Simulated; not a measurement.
# How long does CCSD(T) take for NiO2?

NiO2 has 3 atoms, and is taken here with a charge of −1 and with spin multiplicity 4, which need not be its ground state. A run at the CCSD(T)/def2-TZVPPD level (147 basis functions) finished in 1.8 min, on 4 threads of an Arm Neoverse V2, building on an earlier run. Every run below took under five minutes.

Neighbour distances: Ni–O 1.65 Å. Single points, run with an electronic-structure code. Settings: unrestricted; no search from other starts; started from an earlier run. Each one ran with 4 threads of an Arm Neoverse V2.

| Method | Basis | Energy (hartree) | Correlation energy (hartree) | Wall time | Notes |
| --- | --- | --- | --- | --- | --- |
| PBE-D4 | def2-TZVPD (128 functions) | −1658.49282 | – | 1.1 s |  |
| r²SCAN-D4 | def2-TZVPD (128 functions) | −1658.77667 | – | 3.0 s |  |
| HF | def2-TZVPD (128 functions) | −1656.55662 | – | 4.8 s |  |
| r²SCANh-D4 | def2-TZVPD (128 functions) | −1658.72777 | – | 7.0 s |  |
| ωB97M-V | def2-TZVPD (128 functions) | −1658.69723 | – | 16 s |  |
| ωB97X-V | def2-TZVPD (128 functions) | −1658.61102 | – | 13 s |  |
| MP2 | def2-TZVPD (128 functions) | −1657.57986 | −1.02322 | 5.5 s | 7 frozen orbitals |
| RPA@PBE | def2-TZVPD (128 functions) | −1658.03560 | −1.67512 | 1.9 s | 7 frozen orbitals |
| CCSD(T) | def2-TZVPPD (147 functions) | −1657.79758 | −1.23632 | 1.8 min | 7 frozen orbitals |

No ratio to PBE-D4/def2-TZVPD is drawn for the higher levels, because of different settings or a start from an earlier run. The highest filled level lies above zero in at least one run, where the extra charge is then held only by the finite basis. ⟨S²⟩ of the unrestricted determinant reaches 4.21, against 3.75 for a pure spin state. The T1 diagnostic reaches 0.099, so coupled cluster is less dependable here than usual.

The CCSD(T)/def2-TZVPPD run was launched with `dft run in.yaml --threads 4 --pin off --events-out ev --progress --plain --max-ram 3916MiB`.

Times are wall-clock times, each measured once on a shared host, where other jobs can slow it. The times of the program are those of a development build of December 2026. The results hold for the settings shown, and need not be converged.
